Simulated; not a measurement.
Na2SrSn4: results and run times by method

The system is a crystal of composition Na2SrSn4. A relaxation of cell and atoms at the r²SCAN level (14 atoms, 4×4×3 k mesh) took 8.9 min, on 4 threads of an Intel Xeon Platinum 8259CL (Cascade Lake). Every run below took under ten minutes.

Starting cell: 14 atoms, space group C2/c, edges of 10.073, 10.073 and 6.651 Å, angles of 93.7°, 93.7° and 38.8°, 30.15 Å³ per atom. Relaxation of cell and atoms, computed with an electronic-structure code. Settings: plane waves to 500 eV with PAW (an earlier set); a 4×4×3 k mesh; no spin polarisation. r²SCAN took 8.9 min on 4 threads of an Intel Xeon Platinum 8259CL (Cascade Lake). Result: relaxed volume 30.44 Å³/atom, gap 0.27 eV.

Starting cell: 14 atoms, space group C2/c, edges of 10.052, 10.052 and 6.622 Å, angles of 93.7°, 93.7° and 39.5°, 30.34 Å³ per atom. Relaxation of cell and atoms, computed with an electronic-structure code. Settings: plane waves to 420 eV with PAW; a 6×6×6 k mesh; no spin polarisation. PBE took 9.6 min on 4 threads of an Intel Xeon at 2.5 GHz (Skylake/Cascade Lake). Result: relaxed volume 30.82 Å³/atom, no gap.

The r²SCAN run was launched with:
    dft run input.yaml --threads 4 --pin off --max-ram 10240MiB --backend cpu --events-out ev --progress --plain --runs-dir out

Times are wall-clock times, each measured once on a shared host, where other jobs can slow it. The times of the program are those of a development build of December 2026. Gaps are read on the k mesh, which can miss the band edges. Results belong to these settings; their convergence is not shown here.
